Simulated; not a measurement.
# BBi: results and run times by method

BBi has 2 atoms, and is taken here as neutral and with spin multiplicity 1. A run at the PBE0-D4/def2-SVPD level (52 basis functions) finished in 0.63 s, on 2 threads of an Intel Xeon Platinum 8375C (Ice Lake).

Neighbour distances: B–Bi 2.01 Å. Single points, computed with an electronic-structure code. Settings: core potential. Each run used 2 threads of an Intel Xeon Platinum 8375C (Ice Lake).

| Method | Basis | Energy (hartree) | Wall time | Notes |
| --- | --- | --- | --- | --- |
| LDA | def2-TZVPPD | −238.77323 | 0.84 s |  |
| PBE-D4 | def2-TZVPPD | −239.32100 | 2.4 s |  |
| r²SCAN-D4 | def2-TZVPPD | −239.40653 | 2.9 s |  |
| B3LYP-D4 | def2-TZVPPD | −239.40602 | 1.9 s |  |
| PBE0-D4 | def2-SVPD (52 functions) | −239.25245 | 0.63 s |  |
| ωB97M-V | def2-TZVPPD | −239.24121 | 6.4 s |  |
| B2PLYP | def2-TZVPPD | −239.08448 | 2.8 s | 5 frozen orbitals |

At the same numerical settings on the same kind of machine, r²SCAN-D4/def2-TZVPPD took about 1.2 times as long as PBE-D4/def2-TZVPPD, ωB97M-V/def2-TZVPPD about 2.7 times and B2PLYP/def2-TZVPPD about 1.2 times. No ratio to PBE-D4/def2-TZVPPD is drawn for PBE0-D4/def2-SVPD, since the runs differ in settings.

The PBE0-D4/def2-SVPD run was launched with `dft run input.yaml --threads 2 --pin off --max-ram 5120MiB --backend cpu --events-out ev --progress --plain --runs-dir out`.

Times are wall-clock times, each measured once on a shared host, where other jobs can slow it. The times of the program are those of a development build of December 2026. Unless noted, its times include a search for a lower state from other starts. The results hold for the settings shown, and need not be converged.
